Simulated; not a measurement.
# The cost of calculations on Al16N16H

The system is a supercell of composition Al16N16H with a charge of −1 per cell. A run at the HSE06 level (33 atoms, 1×1×1 shifted k mesh) finished in 7.3 s, on one NVIDIA H100 GPU and 2 threads of an AMD EPYC 7R13 (Zen 3), building on an earlier run.

Cell: 33 atoms, edges of 6.260, 6.260 and 10.035 Å, angles of 90°, 90° and 120°, 10.32 Å³ per atom. Single points with forces, computed with an electronic-structure code. Settings: a 1×1×1 shifted k mesh; no spin polarisation. Hardware for each run: one NVIDIA H100 GPU and 2 threads of an AMD EPYC 7R13 (Zen 3).

| Method | Basis | Gap (eV) | Largest force (eV/Å) | Wall time | Notes |
| --- | --- | --- | --- | --- | --- |
| LDA | PAW (an earlier set), 420 eV | 1.56 | 0.264 | 1.8 s |  |
| PBE | PAW (an earlier set), 550 eV | 1.68 | 0.014 | 1.7 s |  |
| r²SCAN | PAW (an earlier set), 500 eV | 2.02 | 0.282 | 1.7 s |  |
| HSE06 | PAW (an earlier set), 420 eV | 2.60 | 0.416 | 7.3 s | started from an earlier run; also populations and analysis of states |

No ratio to PBE is drawn for r²SCAN or HSE06, since the runs differ in settings. From LDA to HSE06 the gap goes from 1.56 to 2.60 eV.

Each time is the wall time of a single run on a shared host, where other jobs can slow it. Other jobs may have used the GPU too. The program was a development build of December 2026, and later builds may differ in speed. Gaps lie between the cell's highest filled and lowest empty level on the k mesh. The 1×1×1 mesh is coarse, and a denser one would cost more. Results belong to these settings; their convergence is not shown here.
